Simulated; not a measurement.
# What HF and r²SCAN cost for C2H2FMg

C2H2FMg has 6 atoms, and is taken here with a charge of −1 and with spin multiplicity 1. A run at the r²SCAN-D4/def2-SVPD level (100 basis functions) finished in 7.3 s, on 1 thread of an AMD EPYC (Zen 3). Every run below took under ten seconds.

Neighbour distances: Mg–F 1.82 Å, C–C 1.21 Å, Mg–H 1.65 Å, C–H 1.07 Å. No bond of normal length joins C2H and MgHF, which come within 1.61 Å. Single points, run with an electronic-structure code. Each one ran with 1 thread of an AMD EPYC (Zen 3).

| Method | Basis | Energy (hartree) | Wall time | Notes |
| --- | --- | --- | --- | --- |
| r²SCAN-D4 | def2-SVPD (100 functions) | −376.95462 | 7.3 s | no search from other starts |
| HF | STO-3G (26 functions) | −370.70908 | 0.54 s |  |

No cost ratio is given, since the runs differ in settings.

The r²SCAN-D4/def2-SVPD run was launched with `dft run input.yaml --threads 1 --pin off --max-ram 2610MiB --events-out events.jsonl --progress --plain --runs-dir runs`.

Times are wall-clock times, each measured once on a shared host, where other jobs can slow it. The times of the program are those of a development build of December 2026. Unless noted, its times include a search for a lower state from other starts. The results hold for the settings shown, and need not be converged.
